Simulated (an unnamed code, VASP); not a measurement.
# What HSE06 cost for Ga4Si8As4

The system is an interface cell of composition Ga4Si8As4. A run at the HSE06 level (16 atoms, 6×4×2 k mesh) needed 26 s in the unnamed code, on one NVIDIA H100 GPU and 2 threads of an AMD EPYC 7R13 (Zen 3).

Cell: 16 atoms, edges of 4.063, 5.746 and 15.718 Å, angles of 90°. Single points, run with the unnamed code. Settings: no spin polarisation. Hardware for each run: one NVIDIA H100 GPU and 2 threads of an AMD EPYC 7R13 (Zen 3).

| Method | Basis | k mesh | Gap (eV) | Largest force (eV/Å) | Wall time | Notes |
| --- | --- | --- | --- | --- | --- | --- |
| r²SCAN | PAW (an earlier set), 500 eV | 6×6×2 | 0.65 | 0.102 | 4.7 s | also forces |
| HSE06 | PAW (an earlier set), 420 eV | 6×4×2 | 1.00 | – | 26 s |  |

No ratio is drawn from the two times, since the runs differ in settings.

The cell is the same as above. Single points with forces and stress, computed with VASP 6.6.1. Settings: a 6×6×2 k mesh; no spin polarisation. Each run used 1 MPI rank on an AMD EPYC (Zen 5).

| Method | Basis | Gap (eV) | Largest force (eV/Å) |
| --- | --- | --- | --- |
| PBE | PAW (As, Ga_d, Si), 400 eV | 0.46 | 0.020 |
| r²SCAN | PAW (As, Ga_d, Si), 440 eV | 0.65 | 0.086 |

Each step of the r²SCAN (VASP) run was launched with `mpirun -np 1 vasp_std > vasp.out`.

Times are wall-clock times, each measured once on a host shared with other jobs, which makes it rough. Other jobs may have used the GPU too. The unnamed code was a development build of December 2026, and later builds may differ in speed. Gaps lie between the cell's highest filled and lowest empty level on the k mesh. The results hold for the settings shown, and need not be converged.
